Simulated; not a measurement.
# How long does r²SCAN take for BeAg2SnTe4?

The system is a crystal of composition BeAg2SnTe4. A relaxation of cell and atoms at the r²SCAN+rVV10 level (8 atoms, 6×6×6 k mesh) finished in 3.1 min, on 4 threads of an Arm Neoverse V1. Every run below took under five minutes.

Starting cell: 8 atoms, space group I-4, edges of 7.459 Å, angles of 130.5°, 130.5° and 72.6°, 29.32 Å³ per atom. Relaxation of cell and atoms, run with an electronic-structure code. Settings: plane waves to 500 eV with PAW; a 6×6×6 k mesh; no spin polarisation. r²SCAN+rVV10 took 3.1 min on 4 threads of an Arm Neoverse V1. Result: relaxed volume 29.79 Å³/atom, gap 0.67 eV.

Starting cell: 8 atoms, space group P1, edges of 7.361, 7.354 and 7.403 Å, angles of 130.6°, 129.9° and 72.7°, 28.51 Å³ per atom. Relaxation of cell and atoms, run with an electronic-structure code. Further output: fields on a grid. Settings: plane waves to 420 eV with PAW; a 4×4×4 k mesh; no spin polarisation. PBEsol took 95 s on 4 threads of an Arm Neoverse V1. Result: relaxed volume 29.30 Å³/atom, gap 0.33 eV.

The r²SCAN+rVV10 run was launched with `dft run input.yaml --threads 4 --pin off --max-ram 4608MiB --backend cpu --events-out ev --progress --plain --runs-dir out`.

Each time is the wall time of a single run on a shared host, where other jobs can slow it. The program was a development build of December 2026, and later builds may differ in speed. Gaps are read on the k mesh, which can miss the band edges. The results hold for the settings shown, and need not be converged.
